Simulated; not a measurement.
# AlSn2H4O at 2 levels of theory: results, times and hardware

AlSn2H4O has 8 atoms, and is taken here with a charge of +1 and with spin multiplicity 1. A run at the r²SCAN-D4/def2-SVP level (104 basis functions) finished in 2.9 s, on 2 threads of an Arm Neoverse V1. Every run below took under ten seconds.

Neighbour distances include: Al–Sn 2.82 to 3.20 Å, Sn–O 2.12 to 2.33 Å, Al–O 1.78 Å, Sn–H 1.95 Å. Single points, computed with an electronic-structure code. Each one ran with 2 threads of an Arm Neoverse V1.
- r²SCAN-D4 (def2-SVP, 104 functions; no search from other starts; core potential): 2.9 s; energy −748.37076 hartree
- HF (STO-3G, 72 functions): 1.8 s; energy −12241.53250 hartree

No cost ratio is given, since the runs differ in settings.

The r²SCAN-D4/def2-SVP run was launched with `dft run input.yaml --threads 2 --pin off --max-ram 4350MiB --events-out events.jsonl --progress --plain --runs-dir runs`.

Times are wall-clock times, each measured once on a host shared with other jobs, which makes it rough. The times of the program are those of a development build of December 2026. Unless noted, its times include a search for a lower state from other starts. The results hold for the settings shown, and need not be converged.
